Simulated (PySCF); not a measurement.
# SmF4: results and run times by method

SmF4 has 5 atoms, and is taken here with a charge of −1 and with spin multiplicity 1. A run at the B3LYP level (89 basis functions) finished in 3.3 s in PySCF, on 2 threads of an Arm Neoverse V2, building on an earlier run. Every run below took under ten seconds.

Neighbour distances: Sm–F 2.12 Å. Single points with forces, computed with PySCF 2.14.0. Settings: Sm lcecp-1-SVP with ECP51, F def2-SVP (89 functions); density fitting; 5 f electrons in the core, outside the multiplicity; started from an earlier run. Each run used 2 threads of an Arm Neoverse V2.
- r²SCAN: 4.5 s; energy −434.02938 hartree, HOMO–LUMO gap 6.99 eV
- B3LYP: 3.3 s; energy −434.19655 hartree, HOMO–LUMO gap 7.88 eV

No ratio is drawn from the two times, because of a start from an earlier run.

The B3LYP run was launched with `OMP_NUM_THREADS=2 python run.py`.

Each time is the wall time of a single run on a shared host, where other jobs can slow it. Results belong to these settings; their convergence is not shown here.
